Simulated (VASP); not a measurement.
# MnSi16C15 at 2 levels of theory: results, times and hardware

The system is a supercell of composition MnSi16C15 with a charge of −2 per cell. A run at the r²SCAN level (32 atoms, 4×4×2 k mesh) finished in 5.0 min in VASP, on one NVIDIA H100 GPU and 4 MPI ranks on an AMD EPYC 7R13 (Zen 3).

Cell: 32 atoms, edges of 6.152, 6.152 and 10.096 Å, angles of 90°, 90° and 120°, 10.34 Å³ per atom. Single points with forces, stress and populations, computed with VASP 6.6.1. Settings: a 4×4×2 k mesh; spin-polarised.
- PBE (plane waves to 520 eV with PAW (C, Mn_pv, Si); also fields on a grid): 20 min with 1 MPI rank on an AMD EPYC (Zen 5); no gap, largest force 0.033 eV/Å, net moment 0.08 μB
- r²SCAN (plane waves to 580 eV with PAW (C, Mn_pv, Si); also field gradients): 5.0 min on one NVIDIA H100 GPU and 4 MPI ranks on an AMD EPYC 7R13 (Zen 3); no gap, largest force 0.287 eV/Å, net moment 0.12 μB

No cost ratio is given, since the runs differ in hardware and settings. The time of r²SCAN includes a first step with PBE, which took 2.4 min. A busy host probably lengthened the run of r²SCAN.

Each step of the r²SCAN run was launched with `mpirun -np 4 vasp_std > vasp.out`.

Each time is the wall time of a single run on a shared host, where other jobs can slow it. Other jobs may have used the GPU too. Some runs may not have reached the lowest state. Results belong to these settings; their convergence is not shown here.
